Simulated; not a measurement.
How long does PBE0 take for NiN2H4?

NiN2H4 has 7 atoms, and is taken here with a charge of −1 and with spin multiplicity 4, which need not be its ground state. A run at the PBE0-D4/def2-TZVPD level (158 basis functions) needed 11 s, on 4 threads of an Arm Neoverse V2. Every run below took under a minute.

Neighbour distances: Ni–N 1.79 Å, N–H 1.01 Å. Single points, run with an electronic-structure code. Settings: def2-TZVPD (158 functions); unrestricted; no search from other starts. Hardware for each run: 4 threads of an Arm Neoverse V2.

Method     Energy (hartree)  Wall time  Notes
PBE-D4     −1619.90856       3.5 s      started from an earlier run
r²SCAN-D4  −1620.19692       11 s       started from an earlier run
PBE0-D4    −1619.89547       11 s

No ratio to PBE-D4 is drawn for r²SCAN-D4 or PBE0-D4, because of different settings or a start from an earlier run. The highest filled level lies above zero in at least one run, where the extra charge is then held only by the finite basis.

The PBE0-D4 run was launched with:
    dft run in.yaml --threads 4 --pin off --events-out ev --progress --plain --max-ram 3916MiB

Times are wall-clock times, each measured once on a host shared with other jobs, which makes it rough. The program was a development build of December 2026, and later builds may differ in speed. The results hold for the settings shown, and need not be converged.
